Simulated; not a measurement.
BSi2HS: results and run times by method

BSi2HS (SMILES [SiH]#[Si]B=S) has 5 atoms, and is taken here as neutral and with spin multiplicity 1. A run at the r²SCAN-D4/def2-SVP level (73 basis functions) took 0.98 s, on 1 thread of an Intel Xeon 6975P-C (Granite Rapids). Every run below took under ten seconds.

Neighbour distances: Si–Si 2.19 Å, B–S 1.64 Å, B–Si 1.88 Å, Si–H 1.52 Å. Single points, run with an electronic-structure code. Each run used 1 thread of an Intel Xeon 6975P-C (Granite Rapids).

Method     Basis                    Energy (hartree)  Wall time  Notes
r²SCAN-D4  def2-SVP (73 functions)  −1002.11964       0.98 s     no search from other starts
HF         STO-3G (33 functions)    −989.16493        0.18 s

No cost ratio is given, since the runs differ in settings.

The r²SCAN-D4/def2-SVP run was launched with:
    dft run input.yaml --threads 1 --pin off --max-ram 2610MiB --events-out events.jsonl --progress --plain --runs-dir runs

Each time is the wall time of a single run on a host shared with other jobs, which makes it rough. The times of the program are those of a development build of December 2026. Unless noted, its times include a search for a lower state from other starts. The results hold for the settings shown, and need not be converged.
